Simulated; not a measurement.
# Timings for In16GeP15: PBE, HSE06 and more

The system is a supercell of composition In16GeP15 with a charge of +1 per cell. A run at the HSE06 level (32 atoms, 1×1×1 shifted k mesh) needed 4.0 min, on 8 threads of an Arm Neoverse V1, building on an earlier run. Every run below took under five minutes.

Cell: 32 atoms, edges of 10.233 Å, angles of 109.5°, 25.78 Å³ per atom. Single points with forces, run with an electronic-structure code. Settings: a 1×1×1 shifted k mesh; spin-polarised; total moment held. Each run used 8 threads of an Arm Neoverse V1.
- LDA (plane waves to 420 eV with PAW (an earlier set)): 14 s; gap 0.11 eV, largest force 0.082 eV/Å, net moment 2.00 μB
- PBE (plane waves to 550 eV with PAW (an earlier set)): 19 s; gap 0.16 eV, largest force 0.012 eV/Å, net moment 2.00 μB
- r²SCAN (plane waves to 500 eV with PAW (an earlier set)): 30 s; gap 0.29 eV, largest force 0.076 eV/Å, net moment 2.00 μB
- HSE06 (plane waves to 420 eV with PAW (an earlier set); started from an earlier run; also populations, field gradients and analysis of states): 4.0 min; largest force 0.249 eV/Å

No ratio to PBE is drawn for r²SCAN or HSE06, since the runs differ in settings. At one k point in this cell, the results of HSE06 may be off.

The HSE06 run was launched with `dft run input.yaml --threads 8 --pin off --max-ram 19783MiB --backend cpu --events-out ev --progress --plain --runs-dir out`.

Each time is the wall time of a single run on a host shared with other jobs, which makes it rough. The program was a development build of December 2026, and later builds may differ in speed. With spin, its times can include a search for a lower state. Gaps lie between the cell's highest filled and lowest empty level on the k mesh. The 1×1×1 mesh is coarse, and a denser one would cost more. The results hold for the settings shown, and need not be converged.
